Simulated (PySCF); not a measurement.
# How long does PBE0 take for C6H7Cl?

C6H7Cl (SMILES ClC12CC3C(C1)C32) has 14 atoms, and is taken here as neutral and with spin multiplicity 1. An NMR calculation at the PBE0/pcSseg-1 level (161 basis functions) took 40 s in PySCF, on 1 thread of an Arm Neoverse N1. Every run below took under a minute.

Neighbour distances: C–Cl 1.75 Å, C–C 1.50 to 1.56 Å, C–H 1.07 to 1.09 Å. NMR calculations, run with PySCF 2.14.0 (with in-house routines). Settings: pcSseg-1 (161 functions); density fitting. Hardware for each run: 1 thread of an Arm Neoverse N1.
- BHandHLYP: 27 s; mean C shielding 148.5 ppm, mean H shielding 29.64 ppm, HOMO–LUMO gap 10.78 eV
- PBE0 (also field gradients and fields on a grid): 40 s; mean C shielding 147.5 ppm, mean H shielding 29.41 ppm, HOMO–LUMO gap 8.71 eV

No ratio is drawn from the two times, since the runs differ in settings.

Times are wall-clock times, each measured once on a host shared with other jobs, which makes it rough. Results belong to these settings; their convergence is not shown here.
